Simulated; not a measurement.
# What PBE and PBE0 cost for C39H27F3O9S4

C39H27F3O9S4 has 82 atoms, and is taken here with a charge of +1 and with spin multiplicity 2. A run at the PBE0-D4/def2-TZVP level (1891 basis functions) finished in 39 s, on one NVIDIA H100 GPU and 11 threads of an AMD EPYC 7R13 (Zen 3). Every run below took under a minute.

Neighbour distances include: C–S 1.75 to 1.76 Å, C–F 1.32 to 1.36 Å, C–O 1.36 to 1.43 Å, C–C 1.36 to 1.52 Å. Single points, computed with an electronic-structure code. Settings: def2-TZVP (1891 functions); unrestricted; no search from other starts; density fitting. Each one ran with one NVIDIA H100 GPU and 11 threads of an AMD EPYC 7R13 (Zen 3).

| Method | Energy (hartree) | Wall time | Notes |
| --- | --- | --- | --- |
| PBE-D4 | −4069.03368 | 20 s | started from an earlier run |
| HF | −4055.38397 | 46 s | started from an earlier run |
| PBE0-D4 | −4069.19941 | 39 s |  |

No ratio to PBE-D4 is drawn for PBE0-D4, since the runs differ in settings. ⟨S²⟩ of the unrestricted determinant reaches 3.68, against 0.75 for a pure spin state.

The PBE0-D4 run was launched with `dft run in.yaml --threads 11 --pin off --events-out ev --progress --plain --max-ram 174080MiB --backend cuda --devices 0, --max-vram 75GiB`.

Times are wall-clock times, each measured once on a host shared with other jobs, which makes it rough. The program was a development build of December 2026, and later builds may differ in speed. The results hold for the settings shown, and need not be converged.
